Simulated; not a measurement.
# What HF and r²SCAN cost for GaPH2F

GaPH2F has 5 atoms, and is taken here as neutral and with spin multiplicity 2. A run at the r²SCAN-D4/def2-SVP level (74 basis functions) finished in 4.5 s, on 1 thread of an Arm Neoverse V1. Every run below took under ten seconds.

Neighbour distances: Ga–P 2.62 Å, P–F 1.71 Å, P–H 1.42 Å. No bond of normal length joins GaPHF and H, which come within 1.92 Å. Single points, run with an electronic-structure code. Settings: unrestricted. Hardware for each run: 1 thread of an Arm Neoverse V1.
- r²SCAN-D4 (def2-SVP, 74 functions; no search from other starts): 4.5 s; energy −2366.67258 hartree
- HF (STO-3G, 34 functions): 6.3 s; energy −2336.98024 hartree

No cost ratio is given, since the runs differ in settings. ⟨S²⟩ of the unrestricted determinant reaches 1.80, against 0.75 for a pure spin state.

The r²SCAN-D4/def2-SVP run was launched with `dft run input.yaml --threads 1 --pin off --max-ram 2610MiB --events-out events.jsonl --progress --plain --runs-dir runs`.

Times are wall-clock times, each measured once on a shared host, where other jobs can slow it. The program was a development build of December 2026, and later builds may differ in speed. Unless noted, its times include a search for a lower state from other starts. Results belong to these settings; their convergence is not shown here.
